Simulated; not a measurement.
# The cost of calculations on C11H17NO2

C11H17NO2 (SMILES C[N+](C)(C)C.O=C([O-])c1ccccc1) has 31 atoms, and is taken here as neutral and with spin multiplicity 1. A run at the MP2/def2-SVP level (281 basis functions) took 16 s, on 4 threads of an Arm Neoverse V1, building on an earlier run. Every run below took under a minute.

Neighbour distances: C–O 1.26 to 1.28 Å, C–N 1.49 to 1.51 Å, C–C 1.40 to 1.52 Å, C–H 1.10 to 1.13 Å. No bond of normal length joins C4H12N and C7H5O2, which come within 1.80 Å. Single points, computed with an electronic-structure code. Settings: no search from other starts; started from an earlier run. Each one ran with 4 threads of an Arm Neoverse V1.

| Method | Basis | Energy (hartree) | Correlation energy (hartree) | HOMO–LUMO gap (eV) | Dipole (D) | Wall time | Notes |
| --- | --- | --- | --- | --- | --- | --- | --- |
| PBE-D4 | def2-TZVP (536 functions) | −634.05277 | – | 3.55 | 10.48 | 19 s | also forces |
| r²SCAN-D4 | def2-TZVP (536 functions) | −634.46606 | – | 4.01 | – | 30 s |  |
| PBE0-D4 | def2-TZVP (536 functions) | −634.09478 | – | 5.99 | 10.60 | 58 s | also forces |
| MP2 | def2-SVP (281 functions) | −632.15513 | −2.04096 | – | – | 16 s | 14 frozen orbitals |

No ratio to PBE-D4/def2-TZVP is drawn for r²SCAN-D4/def2-TZVP, PBE0-D4/def2-TZVP or MP2/def2-SVP, because of different settings or a start from an earlier run.

The MP2/def2-SVP run was launched with `dft run in.yaml --threads 4 --pin off --events-out ev --progress --plain --max-ram 6963MiB`.

Each time is the wall time of a single run on a shared host, where other jobs can slow it. The times of the program are those of a development build of December 2026. The results hold for the settings shown, and need not be converged.
